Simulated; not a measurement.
# How long does PBE0 take for CdSi2NH6F?

CdSi2NH6F (SMILES [F][Cd][N]([SiH3])[SiH3]) has 11 atoms, and is taken here as neutral and with spin multiplicity 3, which need not be its ground state. A run at the PBE0/def2-TZVPD level (257 basis functions) needed 23 s, on 2 threads of an Arm Neoverse V1. Every run below took under a minute.

Neighbour distances: Cd–F 1.92 Å, Cd–N 2.01 Å, Si–N 1.74 Å, Si–H 1.50 Å. Single point, computed with an electronic-structure code. Settings: def2-TZVPD (257 functions); unrestricted; core potential. PBE0 took 23 s on 2 threads of an Arm Neoverse V1. Result: energy −904.52965 hartree.

Neighbour distances: Cd–F 1.92 Å, Cd–N 2.01 Å, Si–N 1.74 Å, Si–H 1.50 Å. Single point, run with an electronic-structure code. Settings: def2-SVP (125 functions); unrestricted; no search from other starts; core potential. r²SCAN-D4 took 6.3 s on 2 threads of an Arm Neoverse V1. Result: energy −904.44475 hartree.

The PBE0/def2-TZVPD run was launched with `dft run input.yaml --threads 2 --pin off --max-ram 5220MiB --events-out events.jsonl --progress --plain --runs-dir runs`.

Each time is the wall time of a single run on a host shared with other jobs, which makes it rough. The times of the program are those of a development build of December 2026. Unless noted, its times include a search for a lower state from other starts. The results hold for the settings shown, and need not be converged.
